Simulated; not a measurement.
# The cost of calculations on CH4BNSi

CH4BNSi (SMILES B=C=N[SiH3]) has 8 atoms, and is taken here as neutral and with spin multiplicity 1. A run at the CCSD(T)/def2-TZVPP level (191 basis functions) took 54 s, on 2 threads of an Arm Neoverse V1. Every run below took under a minute.

Neighbour distances include: Si–N 1.76 Å, C–N 1.23 Å, B–C 1.39 Å, Si–H 1.48 to 1.49 Å. Single points, run with an electronic-structure code. Settings: def2-TZVPP (191 functions). Each one ran with 2 threads of an Arm Neoverse V1.
- PBE-D4: 3.5 s; energy −409.24328 hartree
- r²SCAN-D4: 7.0 s; energy −409.45037 hartree
- B3LYP-D4: 4.2 s; energy −409.59359 hartree
- PBE0-D4: 4.2 s; energy −409.27704 hartree, HOMO–LUMO gap 2.14 eV
- ωB97M-V: 27 s; energy −409.47769 hartree
- CCSD(T) (8 frozen orbitals): 54 s; energy −408.83768 hartree, correlation energy −0.61995 hartree

At the same numerical settings on the same kind of machine, r²SCAN-D4 took about 2.0 times as long as PBE-D4, ωB97M-V about 7.7 times and CCSD(T) about 15 times.

The CCSD(T) run was launched with `dft run in.yaml --threads 2 --pin off --events-out ev --progress --plain --max-ram 4352MiB`.

Times are wall-clock times, each measured once on a host shared with other jobs, which makes it rough. The program was a development build of December 2026, and later builds may differ in speed. Unless noted, its times include a search for a lower state from other starts. The results hold for the settings shown, and need not be converged.
